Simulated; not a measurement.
# C5H6FNS: results and run times by method

C5H6FNS (SMILES CCc1cc(F)ns1) has 14 atoms, and is taken here as neutral and with spin multiplicity 1. A run at the CCSD(T)/def2-SVP level (146 basis functions) needed 38 s, on 4 threads of an Arm Neoverse V1. Every run below took under a minute.

Neighbour distances include: N–S 1.68 Å, C–S 1.74 Å, C–F 1.33 Å, C–N 1.30 Å. Single points, run with an electronic-structure code. Each run used 4 threads of an Arm Neoverse V1.

| Method | Basis | Energy (hartree) | Correlation energy (hartree) | Wall time | Notes |
| --- | --- | --- | --- | --- | --- |
| MP2 | def2-TZVPP (343 functions) | −745.81361 | −1.43362 | 13 s | 12 frozen orbitals |
| CCSD(T) | def2-SVP (146 functions) | −745.07434 | −1.24225 | 38 s | 12 frozen orbitals |

No cost ratio is given, since the runs differ in settings.

Another geometry was used too. Neighbour distances include: N–S 1.63 Å, C–S 1.73 Å, C–F 1.33 Å, C–N 1.30 Å. Single point, run with an electronic-structure code. Settings: def2-SVP (146 functions); no search from other starts. r²SCAN-D4 took 2.3 s on 4 threads of an Arm Neoverse V1. Result: energy −746.32113 hartree.

The CCSD(T)/def2-SVP run was launched with `dft run input.yaml --threads 4 --pin off --max-ram 7830MiB --events-out events.jsonl --progress --plain --runs-dir runs`.

Times are wall-clock times, each measured once on a host shared with other jobs, which makes it rough. The program was a development build of December 2026, and later builds may differ in speed. Unless noted, its times include a search for a lower state from other starts. Results belong to these settings; their convergence is not shown here.
